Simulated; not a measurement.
# What r²SCAN and HSE06 cost for W22InSe48

The system is a supercell of composition W22InSe48 with a charge of −4 per cell. A run at the HSE06 level (71 atoms, 1×1×1 shifted k mesh) needed 93 s, on one NVIDIA H100 GPU and 4 threads of an AMD EPYC 7R13 (Zen 3). Every run below took under five minutes.

Cell: 71 atoms, edges of 11.258, 11.258 and 12.826 Å, angles of 90°, 90° and 120°, 19.83 Å³ per atom. Single points with forces, run with an electronic-structure code. Settings: a 1×1×1 shifted k mesh; spin-polarised; total moment held. Each one ran with one NVIDIA H100 GPU and 4 threads of an AMD EPYC 7R13 (Zen 3).

| Method | Basis | Gap (eV) | Largest force (eV/Å) | Net moment (μB) | Wall time |
| --- | --- | --- | --- | --- | --- |
| r²SCAN | PAW (an earlier set), 500 eV | 0.30 | 0.405 | 1.00 | 17 s |
| HSE06 | PAW (an earlier set), 420 eV | – | 0.611 | – | 93 s |

No ratio is drawn from the two times, since the runs differ in settings. At one k point in this cell, the results of HSE06 may be off.

Times are wall-clock times, each measured once on a shared host, where other jobs can slow it. Other jobs may have used the GPU too. The times of the program are those of a development build of December 2026. With spin, its times can include a search for a lower state. Gaps lie between the cell's highest filled and lowest empty level on the k mesh. Some runs may not have reached the lowest state. The results hold for the settings shown, and need not be converged.
